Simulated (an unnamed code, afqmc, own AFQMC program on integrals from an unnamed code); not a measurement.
The cost of calculations on CH6GaOSi

CH6GaOSi has 10 atoms, and is taken here as neutral and with spin multiplicity 2. A run at the CCSD(T)/def2-TZVPP level (236 basis functions) needed 7.5 s in the unnamed code, on one NVIDIA H100 GPU and 1 thread of an AMD EPYC 7R13 (Zen 3).

Neighbour distances include: Ga–O 1.80 Å, Ga–C 2.00 Å, Si–O 1.65 Å, Si–H 1.50 Å. Single points, run with the unnamed code. Settings: unrestricted. Each one ran with one NVIDIA H100 GPU and 1 thread of an AMD EPYC 7R13 (Zen 3).

Method   Basis                       Energy (hartree)  Correlation energy (hartree)  Wall time  Notes
PBE      def2-TZVP (183 functions)   −2330.79217       –                             1.9 s
r²SCAN   def2-TZVP (183 functions)   −2331.28094       –                             2.3 s
B3LYP    def2-TZVP (183 functions)   −2331.46107       –                             2.1 s
PBE0     def2-TZVP (183 functions)   −2330.86871       –                             2.2 s
ωB97M-V  def2-TZVP (183 functions)   −2331.19811       –                             4.0 s
B2PLYP   def2-TZVP (183 functions)   −2330.75352       –                             2.4 s      21 frozen orbitals
MP2      def2-QZVPP (453 functions)  −2329.22068       −0.64363                      6.5 s      21 frozen orbitals
CCSD(T)  def2-TZVPP (236 functions)  −2329.18459       −0.66310                      7.5 s      21 frozen orbitals

No ratio to PBE/def2-TZVP is drawn for the higher levels, because of different settings or searches for a lower state.

The geometry is the same as above. Single point, computed with afqmc (an in-house AFQMC program). Settings: def2-SVP (108 functions); unrestricted; 23 correlated electrons; integrals made beforehand. AFQMC/CISD (phaseless, with the CISD trial state; statistical error 0.28 millihartree) result: energy −2328.56582 hartree.

Another geometry was used too. Neighbour distances include: Ga–O 1.80 Å, Ga–C 2.00 Å, Si–O 1.63 Å, Si–H 1.49 Å. Single points, computed with the unnamed code. Settings: def2-TZVPP (236 functions); unrestricted. Each one ran with 4 threads of an AMD EPYC 7B13 (Zen 3).

Method   Energy (hartree)  Correlation energy (hartree)  Wall time  Notes
LDA      −2326.24229       –                             1.6 s
RPA@PBE  −2329.69213       −1.24250                      7.0 s      16 frozen orbitals

No cost ratio is given, because of searches for a lower state.

The CCSD(T)/def2-TZVPP run was launched with:
    dft run in.yaml --threads 1 --pin off --events-out ev --progress --plain --max-ram 16896MiB --backend cuda --devices 0, --max-vram 18GiB

Each time is the wall time of a single run on a shared host, where other jobs can slow it. Other jobs may have used the GPU too. The times of the unnamed code are those of a development build of December 2026. Unless noted, its times include a search for a lower state from other starts. The results hold for the settings shown, and need not be converged.
